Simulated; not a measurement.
# What HF and r²SCAN cost for NaB2GeH3

NaB2GeH3 has 7 atoms, and is taken here as neutral and with spin multiplicity 1. A run at the r²SCAN-D4/def2-SVP level (90 basis functions) needed 2.7 s, on 2 threads of an Arm Neoverse V1.

Neighbour distances include: Na–Ge 2.84 Å, B–Ge 1.88 Å, Na–B 2.73 to 2.75 Å, B–B 1.67 Å. Single points, run with an electronic-structure code. Each run used 2 threads of an Arm Neoverse V1.
- r²SCAN-D4 (def2-SVP, 90 functions; no search from other starts): 2.7 s; energy −2290.19435 hartree
- HF (STO-3G, 40 functions): 0.26 s; energy −2261.81845 hartree

No ratio is drawn from the two times, since the runs differ in settings.

The r²SCAN-D4/def2-SVP run was launched with `dft run input.yaml --threads 2 --pin off --max-ram 4350MiB --events-out events.jsonl --progress --plain --runs-dir runs`.

Times are wall-clock times, each measured once on a shared host, where other jobs can slow it. The times of the program are those of a development build of December 2026. Unless noted, its times include a search for a lower state from other starts. The results hold for the settings shown, and need not be converged.
